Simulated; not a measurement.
# C4H8BBr: results and run times by method

C4H8BBr has 14 atoms, and is taken here as neutral and with spin multiplicity 1. A run at the CCSD(T)/def2-SVP level (142 basis functions) took 79 s, on 2 threads of an Intel Xeon at 2.5 GHz (Skylake/Cascade Lake). Every run below took under five minutes.

Neighbour distances include: C–Br 2.08 Å, B–Br 2.34 Å, C–C 1.53 to 1.56 Å, B–C 1.56 Å. Single points, computed with an electronic-structure code. Each one ran with 2 threads of an Intel Xeon at 2.5 GHz (Skylake/Cascade Lake).

| Method | Basis | Energy (hartree) | Correlation energy (hartree) | Wall time | Notes |
| --- | --- | --- | --- | --- | --- |
| MP2 | def2-TZVPP (315 functions) | −2754.30664 | −1.06093 | 32 s | 14 frozen orbitals |
| CCSD(T) | def2-SVP (142 functions) | −2753.69768 | −0.96322 | 79 s | 14 frozen orbitals |

No ratio is drawn from the two times, since the runs differ in settings.

Another geometry was used too. Neighbour distances include: C–Br 2.04 Å, B–Br 2.18 Å, C–C 1.52 to 1.54 Å, B–C 1.56 Å. Single point, computed with an electronic-structure code. Settings: def2-SVP (142 functions); no search from other starts. r²SCAN-D4 took 5.4 s on 2 threads of an Intel Xeon at 2.5 GHz (Skylake/Cascade Lake). Result: energy −2755.63200 hartree, HOMO–LUMO gap 5.52 eV.

The CCSD(T)/def2-SVP run was launched with `dft run input.yaml --threads 2 --pin off --max-ram 5220MiB --events-out events.jsonl --progress --plain --runs-dir runs`.

Times are wall-clock times, each measured once on a shared host, where other jobs can slow it. The times of the program are those of a development build of December 2026. Unless noted, its times include a search for a lower state from other starts. The results hold for the settings shown, and need not be converged.
